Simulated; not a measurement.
# C2HCr at 4 levels of theory: results, times and hardware

C2HCr (SMILES C#[C][Cr]) has 4 atoms, and is taken here as neutral and with spin multiplicity 6, which need not be its ground state. A geometry optimisation at the B2PLYP/def2-TZVPP level (140 basis functions) needed 2.7 min, on 2 threads of an Intel Xeon at 2.5 GHz (Skylake/Cascade Lake).

Neighbour distances at the start: Cr–C 1.98 Å, C–C 1.22 Å, C–H 1.07 Å. Geometry optimisations, run with an electronic-structure code. Settings: def2-TZVPP (140 functions); unrestricted. Each one ran with 2 threads of an Intel Xeon at 2.5 GHz (Skylake/Cascade Lake).

| Method | Energy (hartree) | Dipole (D) | Wall time | Notes |
| --- | --- | --- | --- | --- |
| PBE-D4 | −1120.88849 | 3.28 | 63 s |  |
| r²SCAN-D4 | −1121.15069 | 3.43 | 52 s |  |
| B3LYP-D4 | −1121.24499 | 3.83 | 38 s |  |
| B2PLYP | −1120.97503 | – | 2.7 min | 7 frozen orbitals |

No ratio to PBE-D4 is drawn for r²SCAN-D4, B3LYP-D4 or B2PLYP, because of possibly different numbers of steps.

The B2PLYP run was launched with `dft run input.yaml --threads 2 --pin off --max-ram 5120MiB --backend cpu --events-out ev --progress --plain --runs-dir out`.

Times are wall-clock times, each measured once on a shared host, where other jobs can slow it. The program was a development build of December 2026, and later builds may differ in speed. Unless noted, its times include a search for a lower state from other starts. The results hold for the settings shown, and need not be converged.
